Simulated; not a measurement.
# Timings for CH3AlF: r²SCAN and PBE0

CH3AlF (SMILES [CH2-][AlH][F]) has 6 atoms, and is taken here with a charge of −1 and with spin multiplicity 3, which need not be its ground state. A run at the PBE0/def2-TZVPD level (147 basis functions) finished in 55 s, on 1 thread of an AMD EPYC (Zen 3).

Neighbour distances: Al–F 1.74 Å, Al–C 1.83 Å, Al–H 1.62 Å, C–H 1.10 Å. Single point, computed with an electronic-structure code. Settings: def2-TZVPD (147 functions); unrestricted. PBE0 took 55 s on 1 thread of an AMD EPYC (Zen 3). Result: energy −381.96902 hartree.

Another geometry was used too. Neighbour distances: Al–F 1.72 Å, Al–C 1.90 Å, Al–H 1.66 Å, C–H 1.12 Å. Single point, run with an electronic-structure code. Settings: def2-SVPD (91 functions); unrestricted; no search from other starts. r²SCAN-D4 took 14 s on 1 thread of an AMD EPYC (Zen 3). Result: energy −381.87123 hartree.

The PBE0/def2-TZVPD run was launched with `dft run input.yaml --threads 1 --pin off --max-ram 2610MiB --events-out events.jsonl --progress --plain --runs-dir runs`.

Each time is the wall time of a single run on a host shared with other jobs, which makes it rough. The times of the program are those of a development build of December 2026. Unless noted, its times include a search for a lower state from other starts. Results belong to these settings; their convergence is not shown here.
